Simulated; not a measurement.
# What PBEsol and HSE06 cost for Mg4Ga7AlO16

The system is a periodic cell of composition Mg4Ga7AlO16. A run at the HSE06 level (56 atoms, 1×1×1 shifted k mesh) needed 22 s, on one NVIDIA H100 GPU and 2 threads of an AMD EPYC 7R13 (Zen 3). Every run below took under a minute.

Cell: 56 atoms, space group Cmm2, edges of 8.329 Å, angles of 90°, 10.32 Å³ per atom. Single point with forces, populations, fields on a grid and analysis of states, computed with an electronic-structure code. Settings: plane waves to 420 eV with PAW; a 1×1×1 shifted k mesh; no spin polarisation; symmetry off. HSE06 took 22 s on one NVIDIA H100 GPU and 2 threads of an AMD EPYC 7R13 (Zen 3). Result: gap 6.36 eV, largest force 0.130 eV/Å.

Starting cell: 56 atoms, edges of 8.329 Å, angles of 90°, 10.32 Å³ per atom. Relaxation of the atoms and part of the cell, computed with an electronic-structure code. Further output: populations and fields on a grid. Settings: plane waves to 420 eV with PAW; a 1×1×1 shifted k mesh; no spin polarisation; symmetry off. PBEsol took 8.1 s on one NVIDIA H100 GPU and 2 threads of an AMD EPYC 7R13 (Zen 3). Result: relaxed volume 10.32 Å³/atom, gap 4.55 eV.

The HSE06 run was launched with `dft run in.yaml --threads 2 --pin off --max-ram 20900MiB --runs-dir r --events-out ev --progress --plain --backend cuda --devices 0, --max-vram 18GiB`.

Times are wall-clock times, each measured once on a host shared with other jobs, which makes it rough. Other jobs may have used the GPU too. The times of the program are those of a development build of December 2026. Gaps are read on the k mesh, which can miss the band edges. The 1×1×1 mesh is coarse, and a denser one would cost more. Results belong to these settings; their convergence is not shown here.
